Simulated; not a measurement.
# The cost of calculations on C2H3FSi

C2H3FSi (SMILES FC1=C[SiH2]1) has 7 atoms, and is taken here as neutral and with spin multiplicity 1. A run at the CCSD(T)/def2-TZVPP level (177 basis functions) finished in 17 s, on 2 threads of an Arm Neoverse V1.

Neighbour distances include: Si–C 1.80 to 1.83 Å, C–F 1.32 Å, C–C 1.32 Å, Si–H 1.48 Å. Single points, run with an electronic-structure code. Hardware for each run: 2 threads of an Arm Neoverse V1.

| Method | Basis | Energy (hartree) | Correlation energy (hartree) | HOMO–LUMO gap (eV) | Dipole (D) | Wall time | Notes |
| --- | --- | --- | --- | --- | --- | --- | --- |
| LDA | def2-TZVPP (177 functions) | −464.83368 | – | 5.62 | – | 1.1 s |  |
| revPBE-D4 | def2-TZVPP (177 functions) | −467.25041 | – | 5.70 | – | 1.9 s |  |
| B97M-V | def2-TZVPP (177 functions) | −467.24283 | – | 6.13 | – | 8.0 s |  |
| r²SCAN-D4 | def2-TZVPP (177 functions) | −467.23443 | – | 6.20 | 1.21 | 4.5 s | also forces |
| HSE06-D4 | def2-TZVPP (177 functions) | −467.02412 | – | 6.93 | – | 2.9 s |  |
| LC-ωPBE | def2-TZVPP (177 functions) | −467.14210 | – | 12.53 | – | 2.4 s |  |
| PBE0-D4 | def2-TZVPP (177 functions) | −467.03932 | – | 7.71 | – | 2.7 s |  |
| B2PLYP | def2-TZVPP (177 functions) | −467.10341 | – | – | – | 4.2 s | 8 frozen orbitals |
| MP2 | def2-QZVPP (331 functions) | −466.59084 | −0.72653 | – | – | 14 s | 8 frozen orbitals |
| RPA@PBE | def2-TZVPP (177 functions) | −466.88881 | −1.09221 | – | – | 3.9 s | 8 frozen orbitals |
| CCSD(T) | def2-TZVPP (177 functions) | −466.57596 | −0.72843 | – | – | 17 s | 8 frozen orbitals |

On like hardware and at like settings, B2PLYP/def2-TZVPP took about 3.7 times as long as LDA/def2-TZVPP, RPA@PBE/def2-TZVPP about 3.4 times and CCSD(T)/def2-TZVPP about 15 times. No ratio to LDA/def2-TZVPP is drawn for r²SCAN-D4/def2-TZVPP or MP2/def2-QZVPP, since the runs differ in settings.

The CCSD(T)/def2-TZVPP run was launched with `dft run in.yaml --threads 2 --pin off --events-out ev --progress --plain --max-ram 4352MiB`.

Each time is the wall time of a single run on a shared host, where other jobs can slow it. The times of the program are those of a development build of December 2026. Unless noted, its times include a search for a lower state from other starts. Results belong to these settings; their convergence is not shown here.
